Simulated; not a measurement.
# C4H3N: results and run times by method

C4H3N (SMILES C#CCC#N) has 8 atoms, and is taken here as neutral and with spin multiplicity 3, which need not be its ground state. A run at the CCSD(T)/cc-pVDZ level (85 basis functions) needed 1.9 min, on 1 thread of an Arm Neoverse V2. Every run below took under five minutes.

Neighbour distances: C–N 1.15 Å, C–C 1.20 to 1.46 Å, C–H 1.06 to 1.10 Å. Single points, run with an electronic-structure code. Settings: cc-pVDZ (85 functions); unrestricted. Each one ran with 1 thread of an Arm Neoverse V2.

| Method | Energy (hartree) | Correlation energy (hartree) | Wall time | Notes |
| --- | --- | --- | --- | --- |
| PBE | −208.41686 | – | 41 s |  |
| SVWN5 | −206.78845 | – | 23 s |  |
| r²SCAN | −208.56530 | – | 2.1 min |  |
| HF | −207.42000 | – | 20 s |  |
| B3LYP | −208.68239 | – | 31 s |  |
| HSE06 | −208.42161 | – | 41 s |  |
| PBE0 | −208.43294 | – | 31 s |  |
| B2PLYP | −208.46122 | – | 45 s | 5 frozen orbitals |
| MP2 | −208.02478 | −0.60478 | 21 s | 5 frozen orbitals |
| RPA@PBE | −208.35364 | −0.98119 | 68 s | 5 frozen orbitals |
| CCSD(T) | −208.09683 | −0.67683 | 1.9 min | 5 frozen orbitals |

No ratio to PBE is drawn for the higher levels, because of different settings or searches for a lower state. MP2 gives 89 % of the correlation energy of CCSD(T).

The CCSD(T) run was launched with `dft run in.yaml --threads 1 --pin off --max-ram 2610MiB --events-out events.jsonl --progress --plain --runs-dir runs`.

Times are wall-clock times, each measured once on a shared host, where other jobs can slow it. The program was a development build of December 2026, and later builds may differ in speed. Unless noted, its times include a search for a lower state from other starts. The results hold for the settings shown, and need not be converged.
